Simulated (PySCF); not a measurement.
# The cost of calculations on C2H7GePSi

C2H7GePSi (SMILES P[SiH2]C#[C][GeH3]) has 12 atoms, and is taken here as neutral and with spin multiplicity 1. An NMR calculation at the B3LYP/pcSseg-1 level (158 basis functions) needed 14 s in PySCF, on 1 thread of an Arm Neoverse V2. Every run below took under a minute.

Neighbour distances include: Ge–C 1.90 Å, Si–P 2.26 Å, Si–C 1.83 Å, C–C 1.22 Å. NMR calculations, run with PySCF 2.14.0 (with in-house routines). Settings: pcSseg-1 (158 functions); density fitting. Each one ran with 1 thread of an Arm Neoverse V2.
- KT2: 18 s; mean C shielding 76.9 ppm, mean H shielding 27.45 ppm, HOMO–LUMO gap 4.81 eV
- PBE: 18 s; mean C shielding 65.9 ppm, mean H shielding 27.48 ppm, HOMO–LUMO gap 4.82 eV
- B3LYP: 14 s; mean C shielding 63.7 ppm, mean H shielding 27.80 ppm, HOMO–LUMO gap 6.37 eV
- CAM-B3LYP: 19 s; mean C shielding 64.6 ppm, mean H shielding 27.78 ppm, HOMO–LUMO gap 9.10 eV
- PBE0: 13 s; mean C shielding 67.7 ppm, mean H shielding 27.62 ppm, HOMO–LUMO gap 6.75 eV

At the same numerical settings on the same kind of machine, B3LYP took about 0.80 times as long as PBE. A ratio under one can come from fewer iterations or a quieter host. No ratio to PBE is drawn for CAM-B3LYP or PBE0, because of possibly different loads on the hosts.

Times are wall-clock times, each measured once on a host shared with other jobs, which makes it rough. Results belong to these settings; their convergence is not shown here.
